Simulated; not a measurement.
# In14NO24: results and run times by method

The system is a supercell of composition In14NO24. A run at the HSE06 level (39 atoms, 1×1×1 shifted k mesh) needed 3.5 min, on 8 threads of an Arm Neoverse V2, building on an earlier run. Every run below took under five minutes.

Cell: 39 atoms, edges of 8.910 Å, angles of 109.5°, 13.96 Å³ per atom. Single points with forces, computed with an electronic-structure code. Settings: a 1×1×1 shifted k mesh; spin-polarised; total moment held. Each one ran with 8 threads of an Arm Neoverse V2.
- PBE (plane waves to 550 eV with PAW (an earlier set)): 16 s; gap 0.11 eV, largest force 0.023 eV/Å, net moment 1.00 μB
- r²SCAN (plane waves to 500 eV with PAW (an earlier set)): 20 s; gap 0.30 eV, largest force 0.641 eV/Å, net moment 1.00 μB
- HSE06 (plane waves to 420 eV with PAW (an earlier set); started from an earlier run; also populations, field gradients and analysis of states): 3.5 min; gap 1.42 eV, largest force 1.628 eV/Å, net moment 1.00 μB

No ratio to PBE is drawn for r²SCAN or HSE06, since the runs differ in settings.

The HSE06 run was launched with `dft run input.yaml --threads 8 --pin off --max-ram 19783MiB --backend cpu --events-out ev --progress --plain --runs-dir out`.

Times are wall-clock times, each measured once on a host shared with other jobs, which makes it rough. The times of the program are those of a development build of December 2026. With spin, its times can include a search for a lower state. Gaps lie between the cell's highest filled and lowest empty level on the k mesh. The 1×1×1 mesh is coarse, and a denser one would cost more. Results belong to these settings; their convergence is not shown here.
